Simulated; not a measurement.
# What PBEsol and r²SCAN cost for CdGa63As64

The system is a supercell of composition CdGa63As64 with a charge of −2 per cell. A run at the r²SCAN level (128 atoms, 1×1×1 shifted k mesh) took 33 s, on one NVIDIA GB200 GPU and 8 threads of an Arm Neoverse V2. Every run below took under a minute.

Cell: 128 atoms, edges of 16.009 Å, angles of 60°, 22.67 Å³ per atom. Single point with forces, populations and analysis of states, run with an electronic-structure code. Settings: plane waves to 500 eV with PAW; a 1×1×1 shifted k mesh; spin-polarised; symmetry off. r²SCAN took 33 s on one NVIDIA GB200 GPU and 8 threads of an Arm Neoverse V2. Result: gap 0.03 eV, largest force 0.137 eV/Å, net moment 0.64 μB.

Starting cell: 128 atoms, edges of 16.009 Å, angles of 60°, 22.67 Å³ per atom. Its atoms' positions may differ from those above. Relaxation of the atoms, computed with an electronic-structure code. Further output: populations. Settings: plane waves to 420 eV with PAW; a 1×1×1 shifted k mesh; spin-polarised; symmetry off. PBEsol took 21 s on one NVIDIA GB200 GPU and 8 threads of an Arm Neoverse V2. Result: no gap.

The r²SCAN run was launched with `dft run in.yaml --threads 8 --pin off --max-ram 118750MiB --runs-dir r --events-out ev --progress --plain --backend cuda --devices 0, --max-vram 170GiB`.

Each time is the wall time of a single run on a host shared with other jobs, which makes it rough. Other jobs may have used the GPU too. The times of the program are those of a development build of December 2026. With spin, its times can include a search for a lower state. Gaps lie between the cell's highest filled and lowest empty level on the k mesh. The 1×1×1 mesh is coarse, and a denser one would cost more. Some runs may not have reached the lowest state. The results hold for the settings shown, and need not be converged.
